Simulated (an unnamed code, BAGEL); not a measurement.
# Timings for SiSCl3: HF, B2GP-PLYP and more

SiSCl3 has 5 atoms, and is taken here with a charge of +1 and with spin multiplicity 1. A run at the B2GP-PLYP/def2-mTZVPP level (135 basis functions) needed 11 s in the unnamed code, on 4 threads of an AMD EPYC 9R45 (Zen 5). Every run below took under a minute.

Neighbour distances: Si–Cl 2.03 Å, Si–S 2.10 Å. Single points, run with BAGEL 1.2.2. Settings: cc-pVDZ (90 functions); density fitting with qzvpp-jkfit. Each one ran with 1 thread of an Intel Xeon 6975P-C (Granite Rapids).
- HF: 3.3 s; energy −2064.70764 hartree, HOMO–LUMO gap 7.16 eV
- B3LYP: 22 s; energy −2068.08612 hartree, HOMO–LUMO gap 0.67 eV
- PBE0: 23 s; energy −2067.30097 hartree, HOMO–LUMO gap 1.02 eV

With matching settings and hardware, PBE0 took about 6.8 times as long as HF.

Neighbour distances: Si–Cl 2.03 Å, Si–S 2.10 Å. Single point with forces, computed with the unnamed code. Settings: def2-mTZVPP (135 functions). B2GP-PLYP (25 frozen orbitals) took 11 s on 4 threads of an AMD EPYC 9R45 (Zen 5). Result: energy −2067.14032 hartree.

The B2GP-PLYP/def2-mTZVPP run was launched with `dft run in.yaml --threads 4 --pin off --events-out ev --progress --plain --max-ram 10444MiB`.

Times are wall-clock times, each measured once on a shared host, where other jobs can slow it. The times of the unnamed code are those of a development build of December 2026. Unless noted, its times include a search for a lower state from other starts. Results belong to these settings; their convergence is not shown here.
